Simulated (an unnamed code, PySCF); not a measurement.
# What r²SCAN and CCSD(T) cost for C4H9B2N

C4H9B2N (SMILES BN(C)B(C)C#C) has 16 atoms, and is taken here as neutral and with spin multiplicity 1. A run at the CCSD(T)/def2-SVP level (143 basis functions) finished in 27 s in the unnamed code, on 4 threads of an Arm Neoverse V1.

Neighbour distances include: C–N 1.47 Å, C–C 1.22 Å, B–N 1.42 to 1.45 Å, B–C 1.53 to 1.58 Å. Single points, run with the unnamed code. Each run used 4 threads of an Arm Neoverse V1.
- MP2 (def2-TZVPP, 343 functions; 7 frozen orbitals): 9.0 s; energy −261.69876 hartree, correlation energy −1.05878 hartree
- CCSD(T) (def2-SVP, 143 functions; 7 frozen orbitals): 27 s; energy −261.32484 hartree, correlation energy −0.97107 hartree

No cost ratio is given, since the runs differ in settings.

Another geometry was used too. Neighbour distances include: C–N 1.46 Å, B–N 1.41 to 1.43 Å, C–C 1.20 Å, B–C 1.52 to 1.59 Å. NMR calculation with field gradients, run with PySCF 2.14.0 (with in-house routines). Settings: pcSseg-1 (164 functions); density fitting; PBE0. Result: mean C shielding 120.9 ppm, mean H shielding 28.71 ppm, HOMO–LUMO gap 6.44 eV.

Another geometry was used too. Neighbour distances include: C–N 1.46 Å, C–C 1.20 Å, B–N 1.41 to 1.43 Å, B–C 1.52 to 1.59 Å. Single point, computed with the unnamed code. Settings: def2-SVP (143 functions); no search from other starts. r²SCAN-D4 took 1.9 s on 4 threads of an Arm Neoverse V1. Result: energy −261.93230 hartree.

The CCSD(T)/def2-SVP run was launched with `dft run input.yaml --threads 4 --pin off --max-ram 7830MiB --events-out events.jsonl --progress --plain --runs-dir runs`.

Times are wall-clock times, each measured once on a host shared with other jobs, which makes it rough. The unnamed code was a development build of December 2026, and later builds may differ in speed. Unless noted, its times include a search for a lower state from other starts. Results belong to these settings; their convergence is not shown here.
